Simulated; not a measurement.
# C4H5B2F at 9 levels of theory: results, times and hardware

C4H5B2F has 12 atoms, and is taken here as neutral and with spin multiplicity 1. A run at the CCSD(T)/def2-SVP level (123 basis functions) took 4.2 s, on 4 threads of an Intel Xeon 6975P-C (Granite Rapids), building on an earlier run. Every run below took under ten seconds.

Neighbour distances include: B–F 1.35 Å, C–C 1.42 to 1.45 Å, B–C 1.54 to 1.73 Å, B–B 1.84 Å. Single points, computed with an electronic-structure code. Settings: no search from other starts. Each one ran with 4 threads of an Intel Xeon 6975P-C (Granite Rapids).

| Method | Basis | Energy (hartree) | Correlation energy (hartree) | HOMO–LUMO gap (eV) | Dipole (D) | Wall time | Notes |
| --- | --- | --- | --- | --- | --- | --- | --- |
| BLYP-D4 | def2-TZVP (247 functions) | −305.03458 | – | 5.35 | – | 1.4 s | started from an earlier run |
| PBE-D4 | def2-TZVP (247 functions) | −304.76114 | – | 5.38 | 2.18 | 1.6 s | started from an earlier run; also forces |
| r²SCAN-D4 | def2-TZVP (247 functions) | −304.96888 | – | 5.79 | – | 2.1 s | started from an earlier run |
| HF | STO-3G (40 functions) | −299.32624 | – | 15.68 | – | 0.15 s |  |
| HSE06-D4 | def2-TZVP (247 functions) | −304.77437 | – | 6.66 | – | 2.0 s | started from an earlier run |
| LC-ωPBE | def2-TZVP (247 functions) | −304.92662 | – | 12.23 | – | 1.7 s | started from an earlier run |
| PBE0-D4 | def2-TZVP (247 functions) | −304.79180 | – | 7.44 | – | 1.9 s | started from an earlier run |
| MP2 | def2-TZVP (247 functions) | −304.41022 | −1.08395 | – | – | 2.7 s | 7 frozen orbitals; started from an earlier run |
| CCSD(T) | def2-SVP (123 functions) | −303.94734 | −0.96041 | – | – | 4.2 s | 7 frozen orbitals; started from an earlier run |

No ratio to PBE-D4/def2-TZVP is drawn for the higher levels, since the runs differ in settings.

The CCSD(T)/def2-SVP run was launched with `dft run in.yaml --threads 4 --pin off --events-out ev --progress --plain --max-ram 4787MiB`.

Each time is the wall time of a single run on a host shared with other jobs, which makes it rough. The times of the program are those of a development build of December 2026. Results belong to these settings; their convergence is not shown here.
